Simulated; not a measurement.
# CH5AlNSi: results and run times by method

CH5AlNSi has 9 atoms, and is taken here with a charge of +1 and with spin multiplicity 1. A run at the CCSD(T)/def2-TZVPP level (216 basis functions) needed 64 s, on 2 threads of an Arm Neoverse V2.

Neighbour distances include: Al–Si 2.61 Å, Al–N 2.04 Å, Si–C 1.92 Å, C–N 1.28 Å. Single points, run with an electronic-structure code. Settings: def2-TZVPP (216 functions). Hardware for each run: 2 threads of an Arm Neoverse V2.

| Method | Energy (hartree) | Correlation energy (hartree) | HOMO–LUMO gap (eV) | Wall time | Notes |
| --- | --- | --- | --- | --- | --- |
| PBE-D4 | −627.11627 | – | – | 2.8 s |  |
| r²SCAN-D4 | −627.40411 | – | – | 6.5 s |  |
| B3LYP-D4 | −627.57785 | – | – | 3.4 s |  |
| PBE0-D4 | −627.17133 | – | 3.75 | 3.9 s |  |
| ωB97M-V | −627.44176 | – | – | 12 s |  |
| CCSD(T) | −626.44284 | −0.59793 | – | 64 s | 12 frozen orbitals |

At the same numerical settings on the same kind of machine, r²SCAN-D4 took about 2.4 times as long as PBE-D4, ωB97M-V about 4.2 times and CCSD(T) about 23 times.

The CCSD(T) run was launched with `dft run in.yaml --threads 2 --pin off --events-out ev --progress --plain --max-ram 4352MiB`.

Each time is the wall time of a single run on a shared host, where other jobs can slow it. The program was a development build of December 2026, and later builds may differ in speed. Unless noted, its times include a search for a lower state from other starts. The results hold for the settings shown, and need not be converged.
